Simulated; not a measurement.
# MgGa32P32: results and run times by method

The system is a supercell of composition MgGa32P32 with a charge of +2 per cell. A run at the HSE06 level (65 atoms, 1×1×1 shifted k mesh) needed 25 s, on one NVIDIA GB200 GPU and 8 threads of an Arm Neoverse V2. Every run below took under five minutes.

Cell: 65 atoms, edges of 10.877 Å, angles of 90°, 19.80 Å³ per atom. Single points with forces, populations and analysis of states, run with an electronic-structure code. Settings: a 1×1×1 shifted k mesh; no spin polarisation; symmetry off.

| Method | Basis | Gap (eV) | Largest force (eV/Å) | Wall time | Hardware |
| --- | --- | --- | --- | --- | --- |
| LDA | PAW, 420 eV | 1.68 | 0.063 | 17 s | 1 × NVIDIA H100 + 2 threads, AMD EPYC 7R13 (Zen 3) |
| PBE | PAW, 420 eV | 1.82 | 0.037 | 13 s | 1 × NVIDIA H100 + 2 threads, AMD EPYC 7R13 (Zen 3) |
| r²SCAN | PAW, 500 eV | 2.15 | 0.120 | 24 s | 1 × NVIDIA H100 + 2 threads, AMD EPYC 7R13 (Zen 3) |
| HSE06 | PAW, 420 eV | 2.59 | 0.092 | 25 s | 1 × NVIDIA GB200 + 8 threads, Arm Neoverse V2 |
| PBE0 | PAW, 420 eV | 3.29 | 0.100 | 86 s | 1 × NVIDIA H100 + 2 threads, AMD EPYC 7R13 (Zen 3) |

No ratio to PBE is drawn for r²SCAN, HSE06 or PBE0, because of different hardware or settings or a GPU on a shared host. The gap is 0.77 eV wider with HSE06 than with PBE.

The HSE06 run was launched with `dft run in.yaml --threads 8 --pin off --max-ram 118750MiB --runs-dir r --events-out ev --progress --plain --backend cuda --devices 0, --max-vram 170GiB`.

Times are wall-clock times, each measured once on a shared host, where other jobs can slow it. Other jobs may have used the GPU too. The times of the program are those of a development build of December 2026. Gaps lie between the cell's highest filled and lowest empty level on the k mesh. Results belong to these settings; their convergence is not shown here.
